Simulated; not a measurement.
# The cost of calculations on CH5BCaGe

CH5BCaGe has 9 atoms, and is taken here as neutral and with spin multiplicity 1. A run at the r²SCAN-D4/def2-SVP level (109 basis functions) needed 2.4 s, on 2 threads of an Intel Xeon at 2.7 GHz. Every run below took under ten seconds.

Neighbour distances include: Ca–Ge 2.60 Å, B–Ge 1.85 Å, Ca–B 2.44 Å, B–C 1.59 Å. No bond of normal length joins CH3BCaGe, H and H, which come within 0.82 Å. Single points, computed with an electronic-structure code. Each one ran with 2 threads of an Intel Xeon at 2.7 GHz.
- r²SCAN-D4 (def2-SVP, 109 functions; no search from other starts): 2.4 s; energy −2819.98333 hartree
- HF (STO-3G, 46 functions): 0.57 s; energy −2786.21997 hartree

No cost ratio is given, since the runs differ in settings.

The r²SCAN-D4/def2-SVP run was launched with `dft run input.yaml --threads 2 --pin off --max-ram 4350MiB --events-out events.jsonl --progress --plain --runs-dir runs`.

Times are wall-clock times, each measured once on a shared host, where other jobs can slow it. The program was a development build of December 2026, and later builds may differ in speed. Unless noted, its times include a search for a lower state from other starts. Results belong to these settings; their convergence is not shown here.
